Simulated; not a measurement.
# C12H24Br3FeO3 at 8 levels of theory: results, times and hardware

C12H24Br3FeO3 has 43 atoms, and is taken here as neutral and with spin multiplicity 4, which need not be its ground state. A run at the RPA@PBE/def2-SVP level (457 basis functions) took 17 s, on one NVIDIA H100 GPU and 2 threads of an AMD EPYC 7R13 (Zen 3), building on an earlier run. Every run below took under a minute.

Neighbour distances include: Fe–Br 2.39 to 2.43 Å, Fe–O 2.04 to 2.21 Å, C–O 1.44 to 1.45 Å, C–C 1.52 to 1.53 Å. Single points, computed with an electronic-structure code. Settings: unrestricted; no search from other starts. Each one ran with one NVIDIA H100 GPU and 2 threads of an AMD EPYC 7R13 (Zen 3).

| Method | Basis | Energy (hartree) | Correlation energy (hartree) | Wall time | Notes |
| --- | --- | --- | --- | --- | --- |
| PBE-D4 | def2-TZVP (798 functions) | −9681.75882 | – | 11 s | density fitting; started from an earlier run |
| r²SCAN-D4 | def2-TZVP (798 functions) | −9683.55738 | – | 14 s | density fitting; started from an earlier run |
| HF | STO-3G (171 functions) | −9567.70533 | – | 13 s |  |
| B3LYP-D4 | def2-TZVP (798 functions) | −9684.19326 | – | 35 s | density fitting; started from an earlier run |
| PBE0-D4 | def2-TZVP (798 functions) | −9682.09770 | – | 16 s | density fitting; started from an earlier run |
| r²SCAN0-D4 | def2-TZVP (798 functions) | −9683.43606 | – | 27 s | density fitting; started from an earlier run |
| MP2 | def2-SVP (457 functions) | −9674.38532 | −3.22632 | 23 s | 47 frozen orbitals; started from an earlier run |
| RPA@PBE | def2-SVP (457 functions) | −9676.07372 | −5.22187 | 17 s | 47 frozen orbitals; started from an earlier run |

No ratio to PBE-D4/def2-TZVP is drawn for the higher levels, because of different settings or a start from an earlier run. ⟨S²⟩ of the unrestricted determinant reaches 4.76, against 3.75 for a pure spin state.

The RPA@PBE/def2-SVP run was launched with `dft run in.yaml --threads 2 --pin off --events-out ev --progress --plain --max-ram 22528MiB --backend cuda --devices 0, --max-vram 18GiB`.

Times are wall-clock times, each measured once on a host shared with other jobs, which makes it rough. Other jobs may have used the GPU too. The program was a development build of December 2026, and later builds may differ in speed. The results hold for the settings shown, and need not be converged.
